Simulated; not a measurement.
# What HF and r²SCAN cost for C4H5Ga

C4H5Ga has 10 atoms, and is taken here as neutral and with spin multiplicity 1. A run at the r²SCAN-D4/def2-SVP level (113 basis functions) finished in 1.2 s, on 2 threads of an Intel Xeon Platinum 8488C (Sapphire Rapids). Every run below took under ten seconds.

Neighbour distances: C–C 1.20 to 1.41 Å, C–H 1.05 to 1.08 Å. No bond of normal length joins C4H4, Ga and H, which come within 1.99 Å. Single points, computed with an electronic-structure code. Hardware for each run: 2 threads of an Intel Xeon Platinum 8488C (Sapphire Rapids).

| Method | Basis | Energy (hartree) | Wall time | Notes |
| --- | --- | --- | --- | --- |
| r²SCAN-D4 | def2-SVP (113 functions) | −2079.66834 | 1.2 s | no search from other starts |
| HF | STO-3G (43 functions) | −2053.11586 | 0.90 s |  |

No cost ratio is given, since the runs differ in settings.

The r²SCAN-D4/def2-SVP run was launched with `dft run input.yaml --threads 2 --pin off --max-ram 4350MiB --events-out events.jsonl --progress --plain --runs-dir runs`.

Times are wall-clock times, each measured once on a shared host, where other jobs can slow it. The program was a development build of December 2026, and later builds may differ in speed. Unless noted, its times include a search for a lower state from other starts. Results belong to these settings; their convergence is not shown here.
